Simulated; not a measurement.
# Li3Si2: results and run times by method

Li3Si2 has 5 atoms, and is taken here as neutral and with spin multiplicity 4, which need not be its ground state. A geometry optimisation at the PBE0-D4/def2-TZVP level (116 basis functions) needed 9.0 s, on 4 threads of an Arm Neoverse V1.

Neighbour distances at the start: Si–Si 2.26 Å, Li–Si 2.44 to 2.53 Å, Li–Li 3.06 Å. Geometry optimisation, computed with an electronic-structure code. Settings: def2-TZVP (116 functions); unrestricted; no search from other starts. PBE0-D4 took 9.0 s on 4 threads of an Arm Neoverse V1. Result: energy −601.21588 hartree.

The geometry is the same as at the start above. Single point, computed with an electronic-structure code. Settings: cc-pVDZ (78 functions); unrestricted; no search from other starts. LDA took 1.8 s on 4 threads of an Arm Neoverse V1. Result: energy −598.77127 hartree.

The PBE0-D4/def2-TZVP run was launched with `dft run in.yaml --threads 4 --pin off --events-out ev --progress --plain --max-ram 3916MiB`.

Times are wall-clock times, each measured once on a shared host, where other jobs can slow it. The times of the program are those of a development build of December 2026. Results belong to these settings; their convergence is not shown here.
